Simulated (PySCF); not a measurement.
# Timings for C3H9AsSi2: HSE06 and PBE0

C3H9AsSi2 (SMILES C#C[SiH2][AsH][SiH2]C) has 15 atoms, and is taken here as neutral and with spin multiplicity 1. An NMR calculation at the PBE0/pcSseg-1 level (185 basis functions) needed 27 s in PySCF, on 1 thread of an Arm Neoverse V1. Every run below took under a minute.

Neighbour distances include: Si–As 2.33 Å, Si–C 1.85 to 1.90 Å, C–C 1.20 Å, As–H 1.51 Å. NMR calculations, computed with PySCF 2.14.0 (with in-house routines). Settings: density fitting. Each run used 1 thread of an Arm Neoverse V1.
- HSE06 (6-31G, 98 functions): 27 s; mean C shielding 144.0 ppm, mean H shielding 30.57 ppm, HOMO–LUMO gap 6.23 eV
- PBE0 (pcSseg-1, 185 functions; also field gradients): 27 s; mean C shielding 123.6 ppm, mean H shielding 29.03 ppm, HOMO–LUMO gap 7.07 eV

No cost ratio is given, since the runs differ in settings.

Each time is the wall time of a single run on a host shared with other jobs, which makes it rough. Results belong to these settings; their convergence is not shown here.
